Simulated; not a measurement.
# The cost of calculations on SiP2H

SiP2H has 4 atoms, and is taken here with a charge of +1 and with spin multiplicity 3, which need not be its ground state. A run at the CCSDT(Q)/cc-pVDZ level (59 basis functions) finished in 2.1 min, on 1 thread of an Arm Neoverse V2. Every run below took under five minutes.

Neighbour distances: Si–P 2.12 to 2.20 Å, P–H 1.42 Å. Single points, run with an electronic-structure code. Settings: cc-pVDZ (59 functions). Each run used 1 thread of an Arm Neoverse V2.

| Method | Energy (hartree) | Correlation energy (hartree) | Wall time | Notes |
| --- | --- | --- | --- | --- |
| PBE | −971.94120 | – | 11 s | unrestricted |
| revPBE | −972.22023 | – | 11 s | unrestricted |
| r²SCAN | −972.31517 | – | 23 s | unrestricted |
| HF | −970.64461 | – | 8.0 s | unrestricted |
| B3LYP | −972.44553 | – | 11 s | unrestricted |
| PBE0 | −972.01129 | – | 6.0 s | unrestricted |
| ωB97M-V | −972.32383 | – | 25 s | unrestricted |
| B2PLYP | −971.99711 | – | 22 s | 15 frozen orbitals; unrestricted |
| MP2 | −970.86763 | −0.22302 | 9.0 s | 15 frozen orbitals; unrestricted |
| RPA@PBE | −971.09878 | −0.52542 | 15 s | 15 frozen orbitals; unrestricted |
| CCSD(T) | −970.95506 | −0.35337 | 36 s | 15 frozen orbitals; restricted open-shell |
| CCSDT(Q) | −970.96037 | −0.35867 | 2.1 min | 15 frozen orbitals; restricted open-shell |

No ratio to PBE is drawn for the higher levels, because of different settings or searches for a lower state. ⟨S²⟩ of the unrestricted determinant reaches 2.92, against 2.00 for a pure spin state. CCSDT(Q) lies 5.31 millihartree below CCSD(T). The T1 diagnostic reaches 0.068, so coupled cluster is less dependable here than usual.

The CCSDT(Q) run was launched with `dft run in.yaml --threads 1 --pin off --events-out ev --progress --plain --max-ram 2393MiB`.

Times are wall-clock times, each measured once on a host shared with other jobs, which makes it rough. The program was a development build of December 2026, and later builds may differ in speed. Unless noted, its times include a search for a lower state from other starts. The results hold for the settings shown, and need not be converged.
